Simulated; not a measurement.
# C5H8F2O: results and run times by method

C5H8F2O (SMILES CC1OCC(F)C1F) has 16 atoms, and is taken here as neutral and with spin multiplicity 1. A run at the r²SCAN-D4/def2-SVP level (152 basis functions) took 2.1 s, on 4 threads of an Arm Neoverse V1. Every run below took under ten seconds.

Neighbour distances: C–F 1.36 to 1.37 Å, C–O 1.41 to 1.42 Å, C–C 1.52 to 1.54 Å, C–H 1.09 to 1.10 Å. Single points, computed with an electronic-structure code. Hardware for each run: 4 threads of an Arm Neoverse V1.

| Method | Basis | Energy (hartree) | Wall time | Notes |
| --- | --- | --- | --- | --- |
| r²SCAN-D4 | def2-SVP (152 functions) | −469.64026 | 2.1 s | no search from other starts |
| HF | STO-3G (48 functions) | −461.62903 | 0.22 s |  |

No ratio is drawn from the two times, since the runs differ in settings.

The r²SCAN-D4/def2-SVP run was launched with `dft run input.yaml --threads 4 --pin off --max-ram 7830MiB --events-out events.jsonl --progress --plain --runs-dir runs`.

Times are wall-clock times, each measured once on a shared host, where other jobs can slow it. The times of the program are those of a development build of December 2026. Unless noted, its times include a search for a lower state from other starts. The results hold for the settings shown, and need not be converged.
